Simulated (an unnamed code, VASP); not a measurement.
# What PBE and r²SCAN cost for PrCoPO

The system is a crystal of composition PrCoPO. A run at the r²SCAN level (8 atoms, 8×8×4 k mesh) finished in 1.9 h in VASP, with 1 MPI rank on an Intel Xeon.

Cell: 8 atoms, space group P4/nmm, edges of 3.899, 3.899 and 8.147 Å, angles of 90°, 15.48 Å³ per atom. Single point with forces, stress and populations, computed with VASP 6.6.1. Settings: plane waves to 800 eV with PAW (Co, O, P, Pr); an 8×8×4 k mesh; spin-polarised. r²SCAN took 1.9 h with 1 MPI rank on an Intel Xeon. Result: no gap, pressure −0.3 GPa, largest force 0.085 eV/Å, net moment 5.17 μB.

The time of r²SCAN includes a first step with PBE, which took 39 min.

Another cell: 8 atoms, space group P4/nmm, edges of 3.879, 3.879 and 8.076 Å, angles of 90°, 15.19 Å³ per atom. Single point with forces and stress, computed with the unnamed code. Settings: plane waves to 420 eV with PAW; an 8×8×4 k mesh; no spin polarisation; PBE. Result: no gap, pressure −3.9 GPa, largest force 0.293 eV/Å.

Each step of the r²SCAN run was launched with `mpirun -np 1 vasp_std > vasp.out`.

Times are wall-clock times, each measured once on a host shared with other jobs, which makes it rough. Some runs may not have reached the lowest state. Results belong to these settings; their convergence is not shown here.
